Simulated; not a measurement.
# Nb3O5 at 8 levels of theory: results, times and hardware

Nb3O5 has 8 atoms, and is taken here as neutral and with spin multiplicity 2. A run at the RPA@PBE/def2-TZVP level (275 basis functions) finished in 16 s, on one NVIDIA H100 GPU and 2 threads of an AMD EPYC 7R13 (Zen 3), building on an earlier run.

Neighbour distances: Nb–Nb 2.75 to 3.05 Å, Nb–O 1.68 to 1.96 Å. Single points, run with an electronic-structure code. Settings: unrestricted; no search from other starts.

| Method | Basis | Energy (hartree) | Correlation energy (hartree) | Dipole (D) | Wall time | Hardware | Notes |
| --- | --- | --- | --- | --- | --- | --- | --- |
| LDA | def2-TZVP (275 functions) | −544.63992 | – | – | 15 s | 1 × NVIDIA H100 + 2 threads, AMD EPYC 7R13 (Zen 3) | core potential; started from an earlier run |
| PBE-D4 | def2-TZVP (275 functions) | −547.29283 | – | – | 11 s | 1 × NVIDIA H100 + 2 threads, AMD EPYC 7R13 (Zen 3) | core potential; started from an earlier run |
| r²SCAN-D4 | def2-TZVP (275 functions) | −547.48447 | – | – | 13 s | 1 × NVIDIA H100 + 2 threads, AMD EPYC 7R13 (Zen 3) | core potential; started from an earlier run |
| HF | STO-3G (106 functions) | −11517.66781 | – | – | 20 s | 2 threads, AMD EPYC 7R13 (Zen 3) |  |
| BHLYP-D4 | def2-TZVP (275 functions) | −546.97732 | – | – | 27 s | 1 × NVIDIA H100 + 2 threads, AMD EPYC 7R13 (Zen 3) | core potential; started from an earlier run |
| PBE0-D4 | def2-TZVP (275 functions) | −547.10387 | – | 8.35 | 24 s | 1 × NVIDIA H100 + 2 threads, AMD EPYC 7R13 (Zen 3) | core potential; started from an earlier run; also forces |
| MP2 | def2-TZVP (275 functions) | −546.19139 | −2.39686 | – | 15 s | 1 × NVIDIA H100 + 2 threads, AMD EPYC 7R13 (Zen 3) | 5 frozen orbitals; core potential; started from an earlier run |
| RPA@PBE | def2-TZVP (275 functions) | −547.00852 | −3.42045 | – | 16 s | 1 × NVIDIA H100 + 2 threads, AMD EPYC 7R13 (Zen 3) | 5 frozen orbitals; core potential; started from an earlier run |

No ratio to PBE-D4/def2-TZVP is drawn for the higher levels, because of different settings or a start from an earlier run. ⟨S²⟩ of the unrestricted determinant reaches 2.00, against 0.75 for a pure spin state.

The RPA@PBE/def2-TZVP run was launched with `dft run in.yaml --threads 2 --pin off --events-out ev --progress --plain --max-ram 32768MiB --backend cuda --devices 0, --max-vram 18GiB`.

Times are wall-clock times, each measured once on a host shared with other jobs, which makes it rough. Other jobs may have used the GPU too. The program was a development build of December 2026, and later builds may differ in speed. The results hold for the settings shown, and need not be converged.
